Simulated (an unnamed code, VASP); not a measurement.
# Ta2Se: results and run times by method

The system is a crystal of composition Ta2Se. A run at the HSE06 level (6 atoms, 6×6×2 k mesh) needed 2.8 min in the unnamed code, on one NVIDIA H100 GPU and 2 threads of an AMD EPYC 7R13 (Zen 3).

Cell: 6 atoms, space group P4/nmm, edges of 3.375, 3.375 and 9.832 Å, angles of 90°, 18.67 Å³ per atom. Single points with forces and stress, run with the unnamed code. Settings: a 6×6×2 k mesh; no spin polarisation.

| Method | Basis | Gap (eV) | Pressure (GPa) | Largest force (eV/Å) | Wall time | Hardware | Notes |
| --- | --- | --- | --- | --- | --- | --- | --- |
| PBE | PAW, 420 eV | none | 3.2 | 0.205 | 11 s | 1 thread, Arm Neoverse N1 |  |
| r²SCAN | PAW, 500 eV | none | 0.8 | 0.186 | 9.3 s | 2 threads, Intel Xeon at 2.7 GHz |  |
| HSE06 | PAW, 420 eV | none | −0.3 | 0.201 | 2.8 min | 1 × NVIDIA H100 + 2 threads, AMD EPYC 7R13 (Zen 3) | also bands on a path and fields on a grid |
| PBE0 | PAW, 420 eV | none | −0.3 | 0.191 | 65 s | 1 × NVIDIA H100 + 2 threads, AMD EPYC 7R13 (Zen 3) |  |

No ratio to PBE is drawn for r²SCAN, HSE06 or PBE0, since the runs differ in hardware and settings.

The starting cell is the same as above. Relaxations of cell and atoms, computed with VASP 6.6.1. Settings: no spin polarisation.

| Method | Basis | k mesh | Relaxed volume (Å³/atom) | Gap (eV) | Hardware |
| --- | --- | --- | --- | --- | --- |
| PBEsol-D3(BJ) | PAW (Se, Ta_pv), 500 eV | 14×14×6 | 17.26 | none | 1 MPI rank, Intel Xeon |
| r²SCAN | PAW (Se, Ta_pv), 600 eV | 7×7×3 | 19.63 | none | 1 MPI rank, Intel Xeon Platinum 8488C (Sapphire Rapids) |

The r²SCAN (VASP) run was launched with `mpirun -np 1 vasp_std > vasp.out`.

Each time is the wall time of a single run on a host shared with other jobs, which makes it rough. Other jobs may have used the GPU too. The times of the unnamed code are those of a development build of December 2026. Results belong to these settings; their convergence is not shown here.
